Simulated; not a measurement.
# Fe2O: results and run times by method

Fe2O has 3 atoms, and is taken here as neutral and with spin multiplicity 7, which need not be its ground state. A run at the PBE0-D4/def2-TZVPPD level (174 basis functions) took 5.2 min, on 4 threads of an Arm Neoverse V2.

Neighbour distances: Fe–O 1.78 Å. Single points, computed with an electronic-structure code. Settings: def2-TZVPPD (174 functions); unrestricted. Each one ran with 4 threads of an Arm Neoverse V2.
- PBE-D4: 2.6 min; energy −2602.11927 hartree
- PBE0-D4: 5.2 min; energy −2602.12987 hartree

No ratio is drawn from the two times, because of searches for a lower state. ⟨S²⟩ of the unrestricted determinant reaches 13.30, against 12.00 for a pure spin state.

The PBE0-D4 run was launched with `dft run input.yaml --threads 4 --pin off --max-ram 10240MiB --backend cpu --events-out ev --progress --plain --runs-dir out`.

Times are wall-clock times, each measured once on a host shared with other jobs, which makes it rough. The times of the program are those of a development build of December 2026. Unless noted, its times include a search for a lower state from other starts. The results hold for the settings shown, and need not be converged.
